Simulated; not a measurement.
# C4H9BOS at 2 levels of theory: results, times and hardware

C4H9BOS (SMILES SC1CC2[BH2-][O+]2C1) has 16 atoms, and is taken here as neutral and with spin multiplicity 1. A run at the r²SCAN-D4/def2-SVP level (147 basis functions) finished in 6.6 s, on 2 threads of an Intel Xeon at 2.5 GHz (Skylake/Cascade Lake). Every run below took under ten seconds.

Neighbour distances include: C–S 1.83 Å, C–O 1.41 to 1.46 Å, B–O 1.58 Å, C–C 1.52 to 1.53 Å. Single points, computed with an electronic-structure code. Hardware for each run: 2 threads of an Intel Xeon at 2.5 GHz (Skylake/Cascade Lake).

| Method | Basis | Energy (hartree) | HOMO–LUMO gap (eV) | Wall time | Notes |
| --- | --- | --- | --- | --- | --- |
| r²SCAN-D4 | def2-SVP (147 functions) | −655.57003 | 5.88 | 6.6 s | no search from other starts |
| HF | STO-3G (48 functions) | −646.27697 | – | 1.1 s |  |

No cost ratio is given, since the runs differ in settings.

The r²SCAN-D4/def2-SVP run was launched with `dft run input.yaml --threads 2 --pin off --max-ram 5220MiB --events-out events.jsonl --progress --plain --runs-dir runs`.

Each time is the wall time of a single run on a host shared with other jobs, which makes it rough. The program was a development build of December 2026, and later builds may differ in speed. Unless noted, its times include a search for a lower state from other starts. The results hold for the settings shown, and need not be converged.
